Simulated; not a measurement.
Timings for Na16BrCl15: PBEsol and HSE06

The system is a periodic cell of composition Na16BrCl15. A run at the HSE06 level (64 atoms, 1×1×1 k mesh) finished in 13 s, on one NVIDIA GB200 GPU and 8 threads of an Arm Neoverse V2. Every run below took under a minute.

Cell: 64 atoms, space group Cmmm, edges of 11.248 Å, angles of 90°, 22.24 Å³ per atom. Single point with forces, populations and analysis of states, computed with an electronic-structure code. Settings: plane waves to 420 eV with PAW; a 1×1×1 k mesh; no spin polarisation. HSE06 took 13 s on one NVIDIA GB200 GPU and 8 threads of an Arm Neoverse V2. Result: gap 6.23 eV, largest force 0.005 eV/Å.

Starting cell: 64 atoms, edges of 11.239 Å, angles of 90°, 22.18 Å³ per atom. Relaxation of the atoms and part of the cell, computed with an electronic-structure code. Further output: populations. Settings: plane waves to 420 eV with PAW; a 1×1×1 shifted k mesh; no spin polarisation; symmetry off. PBEsol took 3.6 s on one NVIDIA GB200 GPU and 8 threads of an Arm Neoverse V2. Result: relaxed volume 22.24 Å³/atom, gap 5.34 eV.

The HSE06 run was launched with:
    dft run in.yaml --threads 8 --pin off --max-ram 118750MiB --runs-dir r --events-out ev --progress --plain --backend cuda --devices 0, --max-vram 170GiB

Times are wall-clock times, each measured once on a host shared with other jobs, which makes it rough. Other jobs may have used the GPU too. The times of the program are those of a development build of December 2026. Gaps are read on the k mesh, which can miss the band edges. The results hold for the settings shown, and need not be converged.
